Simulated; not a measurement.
# C2H3OS at 6 levels of theory: results, times and hardware

C2H3OS has 7 atoms, and is taken here with a charge of −1 and with spin multiplicity 1. A run at the CCSD(T)/def2-TZVPPD level (216 basis functions) needed 76 s, on 2 threads of an Arm Neoverse V2. Every run below took under five minutes.

Neighbour distances include: C–S 1.67 Å, C–O 1.41 Å, C–C 1.50 Å, O–H 0.99 Å. Single points, run with an electronic-structure code. Settings: def2-TZVPPD (216 functions). Hardware for each run: 2 threads of an Arm Neoverse V2.
- PBE-D4: 2.2 s; energy −551.13104 hartree
- r²SCAN-D4: 4.7 s; energy −551.36120 hartree
- B3LYP-D4: 3.5 s; energy −551.50249 hartree
- PBE0-D4: 2.6 s; energy −551.16117 hartree, HOMO–LUMO gap 3.59 eV
- ωB97M-V: 10 s; energy −551.39591 hartree
- CCSD(T) (8 frozen orbitals): 76 s; energy −550.70263 hartree, correlation energy −0.81842 hartree

At the same numerical settings on the same kind of machine, r²SCAN-D4 took about 2.1 times as long as PBE-D4, ωB97M-V about 4.5 times and CCSD(T) about 34 times. The highest filled level lies above zero in at least one run, where the extra charge is then held only by the finite basis.

The CCSD(T) run was launched with `dft run in.yaml --threads 2 --pin off --events-out ev --progress --plain --max-ram 4352MiB`.

Times are wall-clock times, each measured once on a shared host, where other jobs can slow it. The times of the program are those of a development build of December 2026. Unless noted, its times include a search for a lower state from other starts. The results hold for the settings shown, and need not be converged.
